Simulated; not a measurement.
# How long does CCSD(T) take for Rb2H3?

Rb2H3 has 5 atoms, and is taken here with a charge of +1 and with spin multiplicity 1. A run at the CCSD(T)/def2-SVPD level (78 basis functions) took 1.2 s, on 4 threads of an Arm Neoverse V1. Every run below took under ten seconds.

Neighbour distances: Rb–Rb 4.27 Å, Rb–H 2.62 to 3.10 Å, H–H 0.75 Å. Single points, computed with an electronic-structure code. Settings: core potential. Each one ran with 4 threads of an Arm Neoverse V1.
- PBE-D4 (def2-TZVP, 84 functions; no search from other starts; started from an earlier run): 0.70 s; energy −49.78542 hartree, HOMO–LUMO gap 2.62 eV
- r²SCAN-D4 (def2-TZVP, 84 functions; no search from other starts; started from an earlier run): 1.4 s; energy −49.82500 hartree, HOMO–LUMO gap 3.27 eV
- PBE0-D4 (def2-TZVP, 84 functions): 0.75 s; energy −49.78963 hartree, HOMO–LUMO gap 4.11 eV
- CCSD(T) (def2-SVPD, 78 functions; no frozen orbitals; no search from other starts): 1.2 s; energy −49.35226 hartree, correlation energy −0.18266 hartree

No ratio to PBE-D4/def2-TZVP is drawn for r²SCAN-D4/def2-TZVP, PBE0-D4/def2-TZVP or CCSD(T)/def2-SVPD, because of different settings or a start from an earlier run.

The CCSD(T)/def2-SVPD run was launched with `dft run in.yaml --threads 4 --pin off --events-out ev --progress --plain --max-ram 3916MiB`.

Times are wall-clock times, each measured once on a shared host, where other jobs can slow it. The program was a development build of December 2026, and later builds may differ in speed. Unless noted, its times include a search for a lower state from other starts. Results belong to these settings; their convergence is not shown here.
